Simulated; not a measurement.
# What PBE and CCSDT(Q) cost for MoN

MoN has 2 atoms, and is taken here with a charge of +1 and with spin multiplicity 5, which need not be its ground state. A run at the CCSDT(Q)/def2-SVP level (45 basis functions) finished in 37 s, on 1 thread of an Arm Neoverse V2.

Neighbour distances: Mo–N 1.58 Å. Single points, run with an electronic-structure code. Settings: core potential.

| Method | Basis | Energy (hartree) | Correlation energy (hartree) | Wall time | Hardware | Notes |
| --- | --- | --- | --- | --- | --- | --- |
| PBE | def2-SVP (45 functions) | −122.38553 | – | 10 s | 1 thread, Arm Neoverse V2 | unrestricted |
| r²SCAN | def2-SVP (45 functions) | −122.42946 | – | 11 s | 1 thread, Arm Neoverse V2 | unrestricted |
| HF | def2-SVP (45 functions) | −121.52430 | – | 1.4 s | 1 thread, Arm Neoverse V2 | unrestricted |
| B3LYP | def2-SVP (45 functions) | −122.43390 | – | 3.7 s | 1 thread, Arm Neoverse V2 | unrestricted |
| HSE06 | def2-SVP (45 functions) | −122.34135 | – | 4.2 s | 1 thread, Arm Neoverse V2 | unrestricted |
| PBE0 | def2-SVP (45 functions) | −122.34427 | – | 4.0 s | 1 thread, Arm Neoverse V2 | unrestricted |
| B2PLYP | def2-SVP (45 functions) | −122.18485 | – | 4.1 s | 1 thread, Arm Neoverse V2 | 5 frozen orbitals; unrestricted |
| MP2 | def2-SVP (45 functions) | −121.75628 | −0.23202 | 1.8 s | 1 thread, Arm Neoverse V2 | 5 frozen orbitals; unrestricted; density fitting |
| RPA@PBE | def2-SVP (45 functions) | −121.90205 | −0.40653 | 10 s | 1 thread, Arm Neoverse V2 | 5 frozen orbitals; unrestricted |
| SC-NEVPT2(6,8) | def2-SVP (45 functions) | −121.76968 | – | 1.8 s | 1 thread, Arm Neoverse V2 | frozen core; restricted open-shell; no search from other starts; also forces |
| CCSD(T) | def2-SVP (45 functions) | −121.79559 | −0.27129 | 12 s | 1 thread, Arm Neoverse V2 | 5 frozen orbitals; unrestricted |
| CCSD(T) | def2-TZVPP (87 functions) | −121.94830 | −0.32759 | 21 s | 1 × NVIDIA H100 + 2 threads, AMD EPYC 7R13 (Zen 3) | 5 frozen orbitals; unrestricted |
| CCSDT(Q) | def2-SVP (45 functions) | −121.80132 | −0.27702 | 37 s | 1 thread, Arm Neoverse V2 | 5 frozen orbitals; unrestricted |

No ratio to PBE/def2-SVP is drawn for the higher levels, because of different hardware or settings or searches for a lower state. ⟨S²⟩ of the unrestricted determinant reaches 6.35, against 6.00 for a pure spin state. CCSDT(Q)/def2-SVP lies 5.73 millihartree below CCSD(T)/def2-SVP. The T1 diagnostic reaches 0.069, so coupled cluster is less dependable here than usual.

The CCSDT(Q)/def2-SVP run was launched with `dft run in.yaml --threads 1 --pin off --events-out ev --progress --plain --max-ram 2393MiB`.

Times are wall-clock times, each measured once on a shared host, where other jobs can slow it. Other jobs may have used the GPU too. The times of the program are those of a development build of December 2026. Unless noted, its times include a search for a lower state from other starts. Results belong to these settings; their convergence is not shown here.
